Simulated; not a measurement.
Timings for Si2H3SeCl: HF and r²SCAN

Si2H3SeCl (SMILES [SiH]=[Se+][SiH2]Cl) has 7 atoms, and is taken here with a charge of +1 and with spin multiplicity 2. A run at the r²SCAN-D4/def2-SVP level (101 basis functions) needed 2.6 s, on 2 threads of an Intel Xeon 6975P-C (Granite Rapids).

Neighbour distances: Si–Se 2.16 to 2.55 Å, Si–Cl 1.97 Å, Si–H 1.45 to 1.47 Å. Single points, computed with an electronic-structure code. Settings: unrestricted. Each run used 2 threads of an Intel Xeon 6975P-C (Granite Rapids).

Method     Basis                     Energy (hartree)  Wall time  Notes
r²SCAN-D4  def2-SVP (101 functions)  −3441.56758       2.6 s      no search from other starts
HF         STO-3G (48 functions)     −3400.93275       0.75 s

No ratio is drawn from the two times, since the runs differ in settings.

The r²SCAN-D4/def2-SVP run was launched with:
    dft run input.yaml --threads 2 --pin off --max-ram 4350MiB --events-out events.jsonl --progress --plain --runs-dir runs

Times are wall-clock times, each measured once on a host shared with other jobs, which makes it rough. The times of the program are those of a development build of December 2026. Unless noted, its times include a search for a lower state from other starts. Results belong to these settings; their convergence is not shown here.
